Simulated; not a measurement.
# NbHO2F2 at 2 levels of theory: results, times and hardware

NbHO2F2 has 6 atoms, and is taken here with a charge of −1 and with spin multiplicity 2. A run at the PBE0/def2-TZVPD level (209 basis functions) took 7.2 s, on 2 threads of an Intel Xeon Platinum 8259CL (Cascade Lake). Every run below took under a minute.

Neighbour distances: Nb–F 1.87 Å, Nb–O 1.69 to 1.87 Å, O–H 0.96 Å. Single point, computed with an electronic-structure code. Settings: def2-TZVPD (209 functions); unrestricted; no search from other starts; core potential. PBE0 took 7.2 s on 2 threads of an Intel Xeon Platinum 8259CL (Cascade Lake). Result: energy −407.77300 hartree.

Another geometry was used too. Neighbour distances: Nb–F 1.82 to 1.87 Å, Nb–O 1.72 to 1.80 Å, O–H 0.98 Å. The geometry need not be a minimum. Single point with forces, run with an electronic-structure code. Settings: def2-SVPD (134 functions); unrestricted; core potential. wPBEh took 47 s on 4 threads of an AMD EPYC. Result: energy −407.38104 hartree.

The PBE0/def2-TZVPD run was launched with `dft run input.yaml --threads 2 --pin off --max-ram 5220MiB --events-out events.jsonl --progress --plain --runs-dir runs`.

Each time is the wall time of a single run on a host shared with other jobs, which makes it rough. The times of the program are those of a development build of December 2026. Unless noted, its times include a search for a lower state from other starts. Results belong to these settings; their convergence is not shown here.
